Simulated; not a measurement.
# Timings for Ta24HO59: PBEsol and r²SCAN

The system is a supercell of composition Ta24HO59. A run at the r²SCAN level (84 atoms, 1×1×1 k mesh) took 11 s, on one NVIDIA H100 GPU and 4 threads of an AMD EPYC 7R13 (Zen 3). Every run below took under a minute.

Cell: 84 atoms, edges of 13.272, 13.272 and 10.709 Å, angles of 90°, 90° and 50.9°, 17.42 Å³ per atom. Single points with forces, computed with an electronic-structure code. Settings: a 1×1×1 k mesh; spin-polarised; total moment held. Each one ran with one NVIDIA H100 GPU and 4 threads of an AMD EPYC 7R13 (Zen 3).

| Method | Basis | Gap (eV) | Largest force (eV/Å) | Net moment (μB) | Wall time | Notes |
| --- | --- | --- | --- | --- | --- | --- |
| PBEsol | PAW (an earlier set), 420 eV | 0.02 | 0.015 | 1.00 | 17 s | started from an earlier run |
| r²SCAN | PAW (an earlier set), 500 eV | 0.03 | 0.150 | 1.00 | 11 s |  |

No cost ratio is given, since the runs differ in settings.

Each time is the wall time of a single run on a shared host, where other jobs can slow it. Other jobs may have used the GPU too. The program was a development build of December 2026, and later builds may differ in speed. With spin, its times can include a search for a lower state. Gaps lie between the cell's highest filled and lowest empty level on the k mesh. Results belong to these settings; their convergence is not shown here.
